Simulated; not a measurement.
# C6H3FSe at 3 levels of theory: results, times and hardware

C6H3FSe (SMILES C#Cc1cc(F)c[se]1) has 11 atoms, and is taken here as neutral and with spin multiplicity 1. A run at the CCSD(T)/def2-SVP level (145 basis functions) finished in 99 s, on 2 threads of an Arm Neoverse V1. Every run below took under five minutes.

Neighbour distances: C–Se 1.86 to 1.89 Å, C–F 1.34 Å, C–C 1.22 to 1.42 Å, C–H 1.07 to 1.09 Å. Single points, run with an electronic-structure code. Hardware for each run: 2 threads of an Arm Neoverse V1.

| Method | Basis | Energy (hartree) | Correlation energy (hartree) | Wall time | Notes |
| --- | --- | --- | --- | --- | --- |
| MP2 | def2-TZVPP (307 functions) | −2729.70278 | −1.44540 | 26 s | 16 frozen orbitals |
| CCSD(T) | def2-SVP (145 functions) | −2728.83513 | −1.25690 | 99 s | 16 frozen orbitals |

No cost ratio is given, since the runs differ in settings.

Another geometry was used too. Neighbour distances: C–Se 1.85 to 1.88 Å, C–F 1.34 Å, C–C 1.20 to 1.41 Å, C–H 1.05 to 1.08 Å. Single point, computed with an electronic-structure code. Settings: def2-SVP (145 functions); no search from other starts. r²SCAN-D4 took 5.1 s on 2 threads of an Arm Neoverse V1. Result: energy −2731.02411 hartree, HOMO–LUMO gap 3.63 eV.

The CCSD(T)/def2-SVP run was launched with `dft run input.yaml --threads 2 --pin off --max-ram 5220MiB --events-out events.jsonl --progress --plain --runs-dir runs`.

Times are wall-clock times, each measured once on a shared host, where other jobs can slow it. The times of the program are those of a development build of December 2026. Unless noted, its times include a search for a lower state from other starts. The results hold for the settings shown, and need not be converged.
